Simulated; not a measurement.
What LDA and CCSD(T) cost for C2H8HfO3S

C2H8HfO3S (SMILES C[O][Hf]([OH])([OH])[S]C) has 15 atoms, and is taken here as neutral and with spin multiplicity 1. A run at the CCSD(T)/def2-TZVPP level (365 basis functions) took 27 s, on one NVIDIA H100 GPU and 2 threads of an AMD EPYC 7R13 (Zen 3). Every run below took under a minute.

Neighbour distances include: Hf–S 2.46 Å, Hf–O 1.91 to 1.93 Å, C–S 1.83 Å, C–O 1.39 Å. Single points, run with an electronic-structure code. Settings: core potential. Each run used one NVIDIA H100 GPU and 2 threads of an AMD EPYC 7R13 (Zen 3).

Method      Basis                       Energy (hartree)  Correlation energy (hartree)  HOMO–LUMO gap (eV)  Dipole (D)  Wall time  Notes
LDA         def2-TZVPP (365 functions)  −749.44782        –                             4.10                –           2.4 s
BLYP-D4     def2-TZVPP (365 functions)  −753.22563        –                             4.18                –           3.1 s
B97M-V      def2-TZVPP (365 functions)  −753.14237        –                             4.73                –           6.0 s
r²SCAN-D4   def2-TZVPP (365 functions)  −753.14602        –                             4.71                2.84        4.3 s      also forces
HSE06-D4    def2-TZVPP (365 functions)  −752.79595        –                             5.51                –           3.4 s
PBE0-D4     def2-TZVPP (365 functions)  −752.82026        –                             6.28                –           5.5 s
r²SCANh-D4  def2-TZVPP (365 functions)  −753.10807        –                             5.47                –           2.9 s
B2PLYP      def2-TZVPP (365 functions)  −752.85794        –                             –                   –           3.7 s      10 frozen orbitals
MP2         def2-QZVPP (676 functions)  −752.13638        −1.71864                      –                   –           5.5 s      10 frozen orbitals
RPA@PBE     def2-TZVPP (365 functions)  −752.74820        −2.45764                      –                   –           7.0 s      10 frozen orbitals
CCSD(T)     def2-TZVPP (365 functions)  −752.06397        −1.67281                      –                   –           27 s       10 frozen orbitals

No ratio to LDA/def2-TZVPP is drawn for the higher levels, because of different settings or a GPU on a shared host.

The CCSD(T)/def2-TZVPP run was launched with:
    dft run in.yaml --threads 2 --pin off --events-out ev --progress --plain --max-ram 22528MiB --backend cuda --devices 0, --max-vram 18GiB

Times are wall-clock times, each measured once on a host shared with other jobs, which makes it rough. Other jobs may have used the GPU too. The program was a development build of December 2026, and later builds may differ in speed. Unless noted, its times include a search for a lower state from other starts. Results belong to these settings; their convergence is not shown here.
